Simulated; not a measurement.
# Timings for CH3Cu: r²SCAN, CCSD(T) and more

CH3Cu has 5 atoms, and is taken here as neutral and with spin multiplicity 1. A run at the CCSD(T)/def2-TZVPP level (137 basis functions) took 1.7 min, on 1 thread of an Intel Xeon at 2.5 GHz (Skylake/Cascade Lake).

Neighbour distances: Cu–C 1.86 Å, Cu–H 1.52 Å, C–H 1.09 Å. Single points, computed with an electronic-structure code. Each run used 1 thread of an Intel Xeon at 2.5 GHz (Skylake/Cascade Lake).

| Method | Basis | Energy (hartree) | Wall time | Notes |
| --- | --- | --- | --- | --- |
| r²SCAN-D4 | def2-SVP (60 functions) | −1679.99609 | 2.8 s | no search from other starts |
| HF | STO-3G (26 functions) | −1659.38713 | 3.9 s |  |

No cost ratio is given, since the runs differ in settings. A busy host probably lengthened the run of HF/STO-3G.

Another geometry was used too. Neighbour distances: Cu–C 1.83 Å, Cu–H 1.52 Å, C–H 1.11 Å. Single point, computed with an electronic-structure code. Settings: def2-TZVPP (137 functions). CCSD(T) (6 frozen orbitals) took 1.7 min on 1 thread of an Intel Xeon at 2.5 GHz (Skylake/Cascade Lake). Result: energy −1679.41812 hartree, correlation energy −1.01704 hartree.

The T1 diagnostic reaches 0.052, so coupled cluster is less dependable here than usual.

The CCSD(T)/def2-TZVPP run was launched with `dft run input.yaml --threads 1 --pin off --max-ram 2610MiB --events-out events.jsonl --progress --plain --runs-dir runs`.

Times are wall-clock times, each measured once on a shared host, where other jobs can slow it. The times of the program are those of a development build of December 2026. Unless noted, its times include a search for a lower state from other starts. The results hold for the settings shown, and need not be converged.
